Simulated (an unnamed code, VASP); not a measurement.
Rb2ZnBr4: PBEsol and r²SCAN

The system is a crystal of composition Rb2ZnBr4. A relaxation of cell and atoms at the r²SCAN+rVV10 level (7 atoms, 4×4×6 k mesh) took 57 min in VASP, with 1 MPI rank on an Intel Xeon (Emerald Rapids).

Starting cell: 7 atoms, space group P4/mmm, edges of 7.706, 7.706 and 4.413 Å, angles of 90°, 37.43 Å³ per atom. Relaxation of cell and atoms, run with VASP 6.6.1. Settings: plane waves to 550 eV with PAW (Br, Rb_sv, Zn); a 4×4×6 k mesh; no spin polarisation. r²SCAN+rVV10 took 57 min with 1 MPI rank on an Intel Xeon (Emerald Rapids). Result: relaxed volume 37.21 Å³/atom, gap 3.01 eV.

The time of r²SCAN+rVV10 includes a first relaxation with PBE, which took 15 min.

Starting cell: 7 atoms, space group P4/mmm, edges of 7.740, 7.740 and 4.492 Å, angles of 90°, 38.44 Å³ per atom. Relaxation of cell and atoms, computed with the unnamed code. Settings: plane waves to 420 eV with PAW; a 4×4×6 k mesh; no spin polarisation; PBEsol. Result: relaxed volume 37.43 Å³/atom, gap 2.63 eV.

Each step of the r²SCAN+rVV10 run was launched with:
    mpirun -np 1 vasp_std > vasp.out

Times are wall-clock times, each measured once on a shared host, where other jobs can slow it. Gaps are read on the k mesh, which can miss the band edges. Results belong to these settings; their convergence is not shown here.
